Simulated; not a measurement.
# How long does r²SCAN take for C2H10N2Ti?

C2H10N2Ti has 15 atoms, and is taken here as neutral and with spin multiplicity 1. A run at the r²SCAN-D4/def2-SVP level (137 basis functions) finished in 3.3 s, on 2 threads of an Intel Xeon Platinum 8488C (Sapphire Rapids).

Neighbour distances include: Ti–N 2.27 Å, Ti–C 2.08 Å, C–N 1.45 to 1.46 Å, C–C 1.53 Å. Single points, run with an electronic-structure code. Each one ran with 2 threads of an Intel Xeon Platinum 8488C (Sapphire Rapids).

| Method | Basis | Energy (hartree) | HOMO–LUMO gap (eV) | Wall time | Notes |
| --- | --- | --- | --- | --- | --- |
| r²SCAN-D4 | def2-SVP (137 functions) | −1040.72702 | 2.21 | 3.3 s | no search from other starts |
| HF | STO-3G (48 functions) | −1027.88174 | – | 0.36 s |  |

No ratio is drawn from the two times, since the runs differ in settings.

The r²SCAN-D4/def2-SVP run was launched with `dft run input.yaml --threads 2 --pin off --max-ram 6090MiB --events-out events.jsonl --progress --plain --runs-dir runs`.

Each time is the wall time of a single run on a shared host, where other jobs can slow it. The program was a development build of December 2026, and later builds may differ in speed. Unless noted, its times include a search for a lower state from other starts. Results belong to these settings; their convergence is not shown here.
